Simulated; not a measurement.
# The cost of calculations on LiGa12O18

The system is a supercell of composition LiGa12O18 with a charge of −1 per cell. A run at the HSE06 level (31 atoms, 1×1×1 shifted k mesh) needed 15 s, on 8 threads of an Intel Xeon 6975P-C (Granite Rapids), building on an earlier run.

Cell: 31 atoms, edges of 9.250, 5.877 and 6.416 Å, angles of 103.3°, 103.9° and 90°, 10.61 Å³ per atom. Single points with forces, run with an electronic-structure code. Settings: a 1×1×1 shifted k mesh; no spin polarisation. Hardware for each run: 8 threads of an Intel Xeon 6975P-C (Granite Rapids).

| Method | Basis | Gap (eV) | Largest force (eV/Å) | Wall time | Notes |
| --- | --- | --- | --- | --- | --- |
| PBE | PAW (an earlier set), 550 eV | 0.74 | 0.023 | 2.5 s |  |
| r²SCAN | PAW (an earlier set), 500 eV | 0.79 | 0.236 | 3.5 s |  |
| HSE06 | PAW (an earlier set), 420 eV | 1.18 | 0.303 | 15 s | started from an earlier run; also populations and analysis of states |

No ratio to PBE is drawn for r²SCAN or HSE06, since the runs differ in settings. At one k point in this cell, the results of HSE06 may be off.

The HSE06 run was launched with `dft run input.yaml --threads 8 --pin off --max-ram 18841MiB --backend cpu --events-out ev --progress --plain --runs-dir out`.

Each time is the wall time of a single run on a shared host, where other jobs can slow it. The program was a development build of December 2026, and later builds may differ in speed. Gaps lie between the cell's highest filled and lowest empty level on the k mesh. The 1×1×1 mesh is coarse, and a denser one would cost more. The results hold for the settings shown, and need not be converged.
